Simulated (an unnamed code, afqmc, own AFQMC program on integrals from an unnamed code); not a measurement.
BNH at 16 levels of theory: results, times and hardware

BNH has 3 atoms, and is taken here with a charge of +1 and with spin multiplicity 3, which need not be its ground state. A run at the CCSDT(Q)/cc-pVTZ level (74 basis functions) finished in 3.7 s in the unnamed code, on one NVIDIA H100 GPU and 2 threads of an AMD EPYC 7R13 (Zen 3).

Neighbour distances: B–N 1.47 Å, N–H 1.03 Å. Single points, run with the unnamed code.

Method         Basis                       Energy (hartree)  Correlation energy (hartree)  Wall time  Hardware                                           Notes
PBE            cc-pVDZ (33 functions)      −79.58553         –                             1.0 s      1 thread, AMD EPYC 7B13 (Zen 3)                    unrestricted
r²SCAN         cc-pVDZ (33 functions)      −79.65136         –                             1.2 s      1 thread, AMD EPYC 7B13 (Zen 3)                    unrestricted
HF             cc-pVDZ (33 functions)      −79.28485         –                             0.21 s     1 thread, AMD EPYC 7B13 (Zen 3)                    unrestricted
B3LYP          cc-pVDZ (33 functions)      −79.69494         –                             0.54 s     1 thread, AMD EPYC 7B13 (Zen 3)                    unrestricted
HSE06          cc-pVDZ (33 functions)      −79.58858         –                             0.69 s     1 thread, AMD EPYC 7B13 (Zen 3)                    unrestricted
PBE0           cc-pVDZ (33 functions)      −79.59279         –                             0.61 s     1 thread, AMD EPYC 7B13 (Zen 3)                    unrestricted
B2PLYP         cc-pVDZ (33 functions)      −79.61530         –                             0.78 s     1 thread, AMD EPYC 7B13 (Zen 3)                    2 frozen orbitals; unrestricted
MP2            def2-mTZVP (41 functions)   −79.49843         −0.20251                      0.30 s     1 thread, Intel Xeon 6975P-C (Granite Rapids)      no frozen orbitals; unrestricted
RPA@PBE        cc-pVDZ (33 functions)      −79.58293         −0.31688                      1.2 s      1 thread, AMD EPYC 7B13 (Zen 3)                    2 frozen orbitals; unrestricted
MRCISD+Q(4,8)  6-31G (20 functions)        −79.37359         –                             1.9 s      1 thread, Intel Xeon 6975P-C (Granite Rapids)      frozen core; restricted open-shell
CCSD           cc-pVDZ (33 functions)      −79.47706         −0.19221                      1.7 s      1 thread, AMD EPYC 7B13 (Zen 3)                    no frozen orbitals; unrestricted
CCSD(T)        cc-pVDZ (33 functions)      −79.48102         −0.19617                      1.7 s      1 thread, AMD EPYC 7B13 (Zen 3)                    2 frozen orbitals; unrestricted
CCSD(T)        def2-TZVPP (76 functions)   −79.54183         −0.23588                      7.0 s      1 × NVIDIA H100 + 1 thread, AMD EPYC 7R13 (Zen 3)  2 frozen orbitals; unrestricted
CCSD(T)        def2-QZVPP (144 functions)  −79.55879         −0.24953                      11 s       4 threads, Arm Neoverse V1                         2 frozen orbitals; unrestricted
CCSDT(Q)       cc-pVDZ (33 functions)      −79.48293         −0.19808                      9.0 s      1 thread, AMD EPYC 7B13 (Zen 3)                    2 frozen orbitals; unrestricted
CCSDTQ         6-31G (20 functions)        −79.37498         −0.13774                      15 s       1 thread, Intel Xeon 6975P-C (Granite Rapids)      2 frozen orbitals; unrestricted
full CI        6-31G (20 functions)        −79.37495         –                             15 s       1 thread, Intel Xeon 6975P-C (Granite Rapids)      2 frozen orbitals; restricted open-shell

No ratio to PBE/cc-pVDZ is drawn for the higher levels, because of different hardware or settings or searches for a lower state. CCSDT(Q)/cc-pVDZ lies 1.91 millihartree below CCSD(T)/cc-pVDZ.

The geometry is the same as above. Single point, run with afqmc (an in-house AFQMC program). Settings: cc-pVDZ (33 functions); unrestricted; 8 correlated electrons; integrals made beforehand. AFQMC/CISD (phaseless, with the CISD trial state; statistical error 0.33 millihartree) result: energy −79.48130 hartree.

Another geometry was used too. Neighbour distances: B–N 1.23 Å, N–H 0.99 Å. Single points, run with the unnamed code. Settings: cc-pVTZ (74 functions); unrestricted.

Method    Energy (hartree)  Correlation energy (hartree)  Wall time  Hardware                                            Notes
PBE       −79.61010         –                             0.97 s     1 thread, AMD EPYC 7R13 (Zen 3)
CCSDT(Q)  −79.54660         −0.22818                      3.7 s      1 × NVIDIA H100 + 2 threads, AMD EPYC 7R13 (Zen 3)  2 frozen orbitals

No cost ratio is given, since the runs differ in hardware.

The CCSDT(Q)/cc-pVTZ run was launched with:
    dft run in.yaml --threads 2 --pin off --events-out ev --progress --plain --max-ram 16896MiB --backend cuda --devices 0, --max-vram 18GiB

Times are wall-clock times, each measured once on a shared host, where other jobs can slow it. Other jobs may have used the GPU too. The unnamed code was a development build of December 2026, and later builds may differ in speed. Unless noted, its times include a search for a lower state from other starts. Results belong to these settings; their convergence is not shown here.
